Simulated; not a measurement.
What PBE and r²SCAN cost for Pb3GeS4

The system is a crystal of composition Pb3GeS4. A run at the r²SCAN level (8 atoms, 6×6×6 k mesh) took 32 s, on 2 threads of an Arm Neoverse V1. Every run below took under a minute.

Cell: 8 atoms, space group I4/mmm, edges of 7.167 Å, angles of 131.7°, 131.7° and 70.7°, 25.12 Å³ per atom. Single points with forces, stress and bands on a path, run with an electronic-structure code. Settings: a 6×6×6 k mesh; no spin polarisation. Each one ran with 2 threads of an Arm Neoverse V1.

Method  Basis        Gap (eV)  Pressure (GPa)  Largest force (eV/Å)  Wall time
PBE     PAW, 420 eV  0.19      1.0             0.014                 14 s
r²SCAN  PAW, 500 eV  0.37      0.0             0.003                 32 s

No ratio is drawn from the two times, since the runs differ in settings.

The r²SCAN run was launched with:
    dft run input.yaml --threads 2 --pin off --max-ram 3686MiB --backend cpu --events-out ev --progress --plain --runs-dir out

Each time is the wall time of a single run on a shared host, where other jobs can slow it. The times of the program are those of a development build of December 2026. Gaps are read on the k mesh, which can miss the band edges. Results belong to these settings; their convergence is not shown here.
